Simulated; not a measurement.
# The cost of calculations on GaH5O3

GaH5O3 has 9 atoms, and is taken here as neutral and with spin multiplicity 1. A run at the CCSD(T)/def2-TZVPP level (211 basis functions) took 2.4 min, on 4 threads of an Intel Xeon at 2.5 GHz. Every run below took under five minutes.

Neighbour distances: Ga–O 1.78 to 1.93 Å, Ga–H 1.83 to 1.85 Å, O–H 0.96 Å. The geometry comes from a search for a transition state. Single points, computed with an electronic-structure code. Each run used 4 threads of an Intel Xeon at 2.5 GHz.

| Method | Basis | Energy (hartree) | Correlation energy (hartree) | HOMO–LUMO gap (eV) | Wall time | Notes |
| --- | --- | --- | --- | --- | --- | --- |
| LDA | def2-TZVPP (211 functions) | −2149.01060 | – | – | 2.1 s |  |
| PBE-D4 | def2-TZVPP (211 functions) | −2153.14415 | – | – | 2.9 s |  |
| B97M-V | def2-TZVPP (211 functions) | −2153.22694 | – | – | 9.5 s |  |
| r²SCAN-D4 | def2-TZVPP (211 functions) | −2153.55488 | – | – | 5.5 s |  |
| HF | STO-3G (38 functions) | −2125.21717 | – | – | 0.50 s |  |
| B3LYP-D4 | def2-TZVPP (211 functions) | −2153.73223 | – | – | 4.3 s |  |
| PBE0-D4 | def2-TZVPP (211 functions) | −2153.17716 | – | 8.00 | 4.7 s |  |
| ωB97M-V | def2-TZVPP (211 functions) | −2153.48777 | – | – | 11 s |  |
| PBE-QIDH | def2-TZVPP (211 functions) | −2152.81180 | – | – | 9.1 s | 12 frozen orbitals |
| MP2 | def2-QZVPP (410 functions) | −2152.22827 | −1.31012 | – | 36 s | 12 frozen orbitals |
| RPA@PBE | def2-TZVPP (211 functions) | −2152.31501 | −1.52279 | – | 8.0 s | 12 frozen orbitals |
| CCSD(T) | def2-TZVPP (211 functions) | −2151.90673 | −1.04058 | – | 2.4 min | 12 frozen orbitals |

With matching settings and hardware, PBE-QIDH/def2-TZVPP took about 3.1 times as long as PBE-D4/def2-TZVPP, RPA@PBE/def2-TZVPP about 2.8 times and CCSD(T)/def2-TZVPP about 51 times. No ratio to PBE-D4/def2-TZVPP is drawn for MP2/def2-QZVPP, since the runs differ in settings.

The CCSD(T)/def2-TZVPP run was launched with `dft run in.yaml --threads 4 --pin off --events-out ev --progress --plain --max-ram 9574MiB`.

Times are wall-clock times, each measured once on a host shared with other jobs, which makes it rough. The program was a development build of December 2026, and later builds may differ in speed. Unless noted, its times include a search for a lower state from other starts. Results belong to these settings; their convergence is not shown here.
